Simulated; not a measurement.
# PaC at 2 levels of theory: results, times and hardware

The system is a crystal of composition PaC. A run at the r²SCAN level (2 atoms, 12×12×12 k mesh) finished in 8.0 s, on 2 threads of an Intel Xeon Platinum 8488C (Sapphire Rapids). Every run below took under ten seconds.

Cell: 2 atoms, space group Fm-3m, edges of 3.590 Å, angles of 60°, 16.36 Å³ per atom. Single points with forces and stress, run with an electronic-structure code. Settings: a 12×12×12 k mesh. Each one ran with 2 threads of an Intel Xeon Platinum 8488C (Sapphire Rapids).
- PBE (plane waves to 420 eV with PAW; no spin polarisation): 0.79 s; no gap, pressure 0.0 GPa
- r²SCAN (plane waves to 500 eV with PAW; spin-polarised; also populations and fields on a grid): 8.0 s; no gap, pressure 1.2 GPa

No cost ratio is given, since the runs differ in settings.

The r²SCAN run was launched with `dft run input.yaml --threads 2 --pin off --max-ram 3072MiB --backend cpu --events-out ev --progress --plain --runs-dir out`.

Times are wall-clock times, each measured once on a host shared with other jobs, which makes it rough. The times of the program are those of a development build of December 2026. With spin, its times can include a search for a lower state. Some runs may not have reached the lowest state. Results belong to these settings; their convergence is not shown here.
